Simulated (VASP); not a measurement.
# Timings for AmCl2: PBE and HSE06

The system is a crystal of composition AmCl2. A run at the HSE06 level (3 atoms, 4×4×4 k mesh) finished in 17 min in VASP, with 4 MPI ranks on an AMD EPYC 7R13 (Zen 3).

Cell: 3 atoms, space group Fm-3m, edges of 4.981 Å, angles of 60°, 29.13 Å³ per atom. Single points, run with VASP 6.6.1.
- PBE+U (plane waves to 500 eV with PAW (Am, Cl); 6×6×6 mesh; U = 4 eV on Am; no spin polarisation; also fields on a grid): 25 s with 1 MPI rank on an Intel Xeon Platinum 8488C (Sapphire Rapids); no gap, pressure −4.3 GPa
- HSE06 (plane waves to 400 eV with PAW (Am, Cl); 4×4×4 mesh; spin-polarised; also populations): 17 min with 4 MPI ranks on an AMD EPYC 7R13 (Zen 3); gap 1.91 eV, pressure −1.0 GPa, net moment 7.00 μB

No ratio is drawn from the two times, since the runs differ in hardware and settings. The time of HSE06 includes a first step with PBE, which took 14 s. A busy host probably lengthened the run of HSE06.

Each step of the HSE06 run was launched with `mpirun -np 4 vasp_std > vasp.out`.

Each time is the wall time of a single run on a host shared with other jobs, which makes it rough. Gaps are read on the k mesh, which can miss the band edges. Some runs may not have reached the lowest state. Results belong to these settings; their convergence is not shown here.
